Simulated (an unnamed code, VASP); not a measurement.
# The cost of calculations on K2MoCl6

The system is a crystal of composition K2MoCl6.

Starting cell: 9 atoms, space group Fm-3m, edges of 6.965 Å, angles of 60°, 26.55 Å³ per atom. Relaxations of cell and atoms, computed with the unnamed code.
- PBE-D3(BJ) (plane waves to 420 eV with PAW; 4×4×4 mesh; spin-polarised; also populations): 35 s on 2 threads of an AMD EPYC 7R43 (Zen 3); relaxed volume 25.94 Å³/atom, no gap, net moment 2.00 μB
- r²SCAN (plane waves to 500 eV with PAW (an earlier set); 6×6×6 mesh; no spin polarisation): 14 s on 4 threads of an AMD EPYC 9R45 (Zen 5); relaxed volume 26.28 Å³/atom, no gap

No cost ratio is given, since the runs differ in hardware and settings.

Another cell: 9 atoms, space group Fm-3m, edges of 7.003 Å, angles of 60°, 26.98 Å³ per atom. Single point with forces and stress, computed with VASP 6.6.1. Settings: plane waves to 400 eV with PAW (Cl, K_sv, Mo_sv); a 2×2×2 k mesh; no spin polarisation; PBE0 (PRECFOCK = Fast). Result: no gap, pressure 1.0 GPa, largest force 0.502 eV/Å.

The forces show that the atoms are well away from equilibrium. PBE0 includes a first step with PBE.

Each step of the PBE0 run was launched with `mpirun -np 1 vasp_std > vasp.out`.

Each time is the wall time of a single run on a host shared with other jobs, which makes it rough. The times of the unnamed code are those of a development build of December 2026. With spin, its times can include a search for a lower state. The 2×2×2 mesh is coarse, and a denser one would cost more. The results hold for the settings shown, and need not be converged.
